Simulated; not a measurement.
# What PBE and CCSD(T) cost for C2H5AlSi

C2H5AlSi has 9 atoms, and is taken here as neutral and with spin multiplicity 1. A run at the CCSD(T)/def2-TZVPP level (216 basis functions) needed 75 s, on 2 threads of an Arm Neoverse V1.

Neighbour distances include: Al–Si 2.25 Å, Si–C 1.77 Å, Al–C 1.90 Å, C–C 1.49 Å. Single points, run with an electronic-structure code. Settings: def2-TZVPP (216 functions). Each run used 2 threads of an Arm Neoverse V1.
- PBE-D4: 2.8 s; energy −610.71739 hartree
- r²SCAN-D4: 6.5 s; energy −611.00222 hartree
- B3LYP-D4: 3.7 s; energy −611.16083 hartree
- PBE0-D4: 4.3 s; energy −610.77432 hartree, HOMO–LUMO gap 5.49 eV
- ωB97M-V: 14 s; energy −611.01891 hartree
- CCSD(T) (12 frozen orbitals): 75 s; energy −610.03924 hartree, correlation energy −0.59247 hartree

At the same numerical settings on the same kind of machine, r²SCAN-D4 took about 2.3 times as long as PBE-D4, ωB97M-V about 5.0 times and CCSD(T) about 27 times.

The CCSD(T) run was launched with `dft run in.yaml --threads 2 --pin off --events-out ev --progress --plain --max-ram 4352MiB`.

Times are wall-clock times, each measured once on a shared host, where other jobs can slow it. The times of the program are those of a development build of December 2026. Unless noted, its times include a search for a lower state from other starts. The results hold for the settings shown, and need not be converged.
